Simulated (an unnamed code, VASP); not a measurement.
# How long does r²SCAN take for KCaBr3?

The system is a crystal of composition KCaBr3. A relaxation of cell and atoms at the r²SCAN+rVV10 level (10 atoms, 4×4×4 k mesh) needed 5.1 min in the unnamed code, on 4 threads of an AMD EPYC (Zen 3).

Starting cell: 10 atoms, space group R3c, edges of 7.866 Å, angles of 59.2°, 33.82 Å³ per atom. Relaxation of cell and atoms, computed with the unnamed code. Settings: plane waves to 500 eV with PAW; a 4×4×4 k mesh; no spin polarisation. r²SCAN+rVV10 took 5.1 min on 4 threads of an AMD EPYC (Zen 3). Result: relaxed volume 33.99 Å³/atom, gap 5.20 eV.

The cell is the same as at the start above. Single point with forces and stress, computed with VASP 6.6.1. Settings: plane waves to 500 eV with PAW (Br, Ca_sv, K_sv); a 4×4×4 k mesh; no spin polarisation; PBEsol with 1 MPI rank on an AMD EPYC (Zen 5). Result: gap 4.54 eV, pressure 0.1 GPa, largest force 0.008 eV/Å.

The r²SCAN+rVV10 run was launched with `dft run input.yaml --threads 4 --pin off --max-ram 4608MiB --backend cpu --events-out ev --progress --plain --runs-dir out`.

Each time is the wall time of a single run on a host shared with other jobs, which makes it rough. The times of the unnamed code are those of a development build of December 2026. Gaps are read on the k mesh, which can miss the band edges. Results belong to these settings; their convergence is not shown here.
